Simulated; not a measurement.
# LiBa4B3N6 at 2 levels of theory: results, times and hardware

The system is a crystal of composition LiBa4B3N6. A run at the r²SCAN level (14 atoms, 5×5×5 k mesh) needed 34 s, on 1 thread of an Arm Neoverse V1.

Cell: 14 atoms, space group Im-3m, edges of 6.875 Å, angles of 109.5°, 17.86 Å³ per atom. Single points with forces, stress, populations and field gradients, run with an electronic-structure code. Settings: a 5×5×5 k mesh; no spin polarisation. Each run used 1 thread of an Arm Neoverse V1.
- PBE (plane waves to 420 eV with PAW; also fields on a grid): 17 s; gap 2.25 eV, pressure −1.1 GPa, largest force 0.089 eV/Å
- r²SCAN (plane waves to 500 eV with PAW): 34 s; gap 2.65 eV, pressure −2.4 GPa, largest force 0.297 eV/Å

No cost ratio is given, since the runs differ in settings.

Starting cell: 14 atoms, space group Im-3m, edges of 6.758 Å, angles of 109.5°, 16.97 Å³ per atom. Relaxation of cell and atoms, computed with an electronic-structure code. Further output: DOS, Bader charges, populations and fields on a grid. Settings: plane waves to 500 eV with PAW; a 5×5×5 k mesh; no spin polarisation; started from an earlier run. r²SCAN took 2.6 min on 2 threads of an Arm Neoverse V1. Result: relaxed volume 17.32 Å³/atom, gap 2.72 eV.

The r²SCAN (single point) run was launched with `dft run input.yaml --threads 1 --pin off --max-ram 2560MiB --backend cpu --events-out ev --progress --plain --runs-dir out`.

Each time is the wall time of a single run on a host shared with other jobs, which makes it rough. The times of the program are those of a development build of December 2026. Gaps are read on the k mesh, which can miss the band edges. Results belong to these settings; their convergence is not shown here.
